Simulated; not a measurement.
How long does CCSD(T) take for BSiH5O?

BSiH5O has 8 atoms, and is taken here as neutral and with spin multiplicity 1. A run at the CCSD(T)/def2-TZVPP level (174 basis functions) needed 16 s, on 2 threads of an Intel Xeon 6975P-C (Granite Rapids). Every run below took under a minute.

Neighbour distances include: Si–O 2.03 Å, B–Si 1.94 Å, Si–H 1.50 Å, O–H 0.96 to 0.97 Å. Single points, computed with an electronic-structure code. Settings: def2-TZVPP (174 functions). Each one ran with 2 threads of an Intel Xeon 6975P-C (Granite Rapids).

Method     Energy (hartree)  Correlation energy (hartree)  HOMO–LUMO gap (eV)  Wall time  Notes
PBE-D4     −392.26837        –                             –                   1.1 s
r²SCAN-D4  −392.45671        –                             –                   1.9 s
B3LYP-D4   −392.58263        –                             –                   2.0 s
PBE0-D4    −392.30192        –                             4.07                1.9 s
ωB97M-V    −392.47158        –                             –                   4.0 s
CCSD(T)    −391.89351        −0.53773                      –                   16 s       7 frozen orbitals

With matching settings and hardware, r²SCAN-D4 took about 1.7 times as long as PBE-D4, ωB97M-V about 3.6 times and CCSD(T) about 14 times.

The CCSD(T) run was launched with:
    dft run in.yaml --threads 2 --pin off --events-out ev --progress --plain --max-ram 4352MiB

Each time is the wall time of a single run on a host shared with other jobs, which makes it rough. The times of the program are those of a development build of December 2026. Unless noted, its times include a search for a lower state from other starts. The results hold for the settings shown, and need not be converged.
